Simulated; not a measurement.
# Timings for CH4AlNSn: HF and r²SCAN

CH4AlNSn has 8 atoms, and is taken here as neutral and with spin multiplicity 1. A run at the r²SCAN-D4/def2-SVP level (92 basis functions) needed 7.2 s, on 1 thread of an AMD EPYC (Zen 3).

Neighbour distances include: Al–Sn 2.61 Å, Sn–C 2.63 Å, Al–N 1.79 Å, C–N 1.28 Å. Single points, run with an electronic-structure code. Each one ran with 1 thread of an AMD EPYC (Zen 3).

| Method | Basis | Energy (hartree) | Wall time | Notes |
| --- | --- | --- | --- | --- |
| r²SCAN-D4 | def2-SVP (92 functions) | −551.80266 | 7.2 s | no search from other starts; core potential |
| HF | STO-3G (50 functions) | −6295.69254 | 2.8 s |  |

No cost ratio is given, since the runs differ in settings.

The r²SCAN-D4/def2-SVP run was launched with `dft run input.yaml --threads 1 --pin off --max-ram 2610MiB --events-out events.jsonl --progress --plain --runs-dir runs`.

Each time is the wall time of a single run on a host shared with other jobs, which makes it rough. The times of the program are those of a development build of December 2026. Unless noted, its times include a search for a lower state from other starts. Results belong to these settings; their convergence is not shown here.
